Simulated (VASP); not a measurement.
# How long does r²SCAN take for PmAs?

The system is a crystal of composition PmAs. A run at the r²SCAN level (2 atoms, 10×10×10 k mesh) needed 12 min in VASP, with 1 MPI rank on an AMD EPYC (Zen 5).

Cell: 2 atoms, space group Pm-3m, edges of 3.682 Å, angles of 90°, 24.95 Å³ per atom. Single points with populations, computed with VASP 6.6.1. Settings: spin-polarised. Hardware for each run: 1 MPI rank on an AMD EPYC (Zen 5).

| Method | Basis | k mesh | Gap (eV) | Pressure (GPa) | Net moment (μB) | Wall time |
| --- | --- | --- | --- | --- | --- | --- |
| PBE | PAW (As, Pm), 600 eV | 6×6×6 | none | 0.0 | 4.32 | 54 s |
| r²SCAN | PAW (As, Pm), 800 eV | 10×10×10 | none | −0.4 | 4.10 | 12 min |

No ratio is drawn from the two times, since the runs differ in settings. The time of r²SCAN includes a first step with PBE, which took 3.3 min.

Each step of the r²SCAN run was launched with `mpirun -np 1 vasp_std > vasp.out`.

Each time is the wall time of a single run on a host shared with other jobs, which makes it rough. Some runs may not have reached the lowest state. Results belong to these settings; their convergence is not shown here.
